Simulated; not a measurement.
# The cost of calculations on S4

S4 has 4 atoms, and is taken here with a charge of +1 and with spin multiplicity 2. A run at the CCSD(T)/def2-TZVPP level (168 basis functions) needed 97 s, on 4 threads of an Arm Neoverse V1, building on an earlier run. Every run below took under five minutes.

Neighbour distances: S–S 1.89 to 2.17 Å. Single points, computed with an electronic-structure code. Settings: unrestricted; no search from other starts; started from an earlier run. Hardware for each run: 4 threads of an Arm Neoverse V1.

| Method | Basis | Energy (hartree) | Correlation energy (hartree) | Wall time | Notes |
| --- | --- | --- | --- | --- | --- |
| PBE-D4 | def2-TZVP (148 functions) | −1591.84840 | – | 2.5 s | also forces |
| r²SCAN-D4 | def2-TZVP (148 functions) | −1592.39697 | – | 5.5 s |  |
| B3LYP-D4 | def2-TZVP (148 functions) | −1592.56752 | – | 3.4 s |  |
| PBE0-D4 | def2-TZVP (148 functions) | −1591.94318 | – | 4.7 s |  |
| ωB97X-V | def2-TZVP (148 functions) | −1592.22127 | – | 20 s |  |
| CCSD(T) | def2-TZVPP (168 functions) | −1590.58882 | −0.74311 | 97 s | 20 frozen orbitals |

No ratio to PBE-D4/def2-TZVP is drawn for the higher levels, since the runs differ in settings. ⟨S²⟩ of the unrestricted determinant reaches 1.41, against 0.75 for a pure spin state. The T1 diagnostic reaches 0.075, so coupled cluster is less dependable here than usual.

The CCSD(T)/def2-TZVPP run was launched with `dft run in.yaml --threads 4 --pin off --events-out ev --progress --plain --max-ram 3916MiB`.

Times are wall-clock times, each measured once on a shared host, where other jobs can slow it. The times of the program are those of a development build of December 2026. Results belong to these settings; their convergence is not shown here.
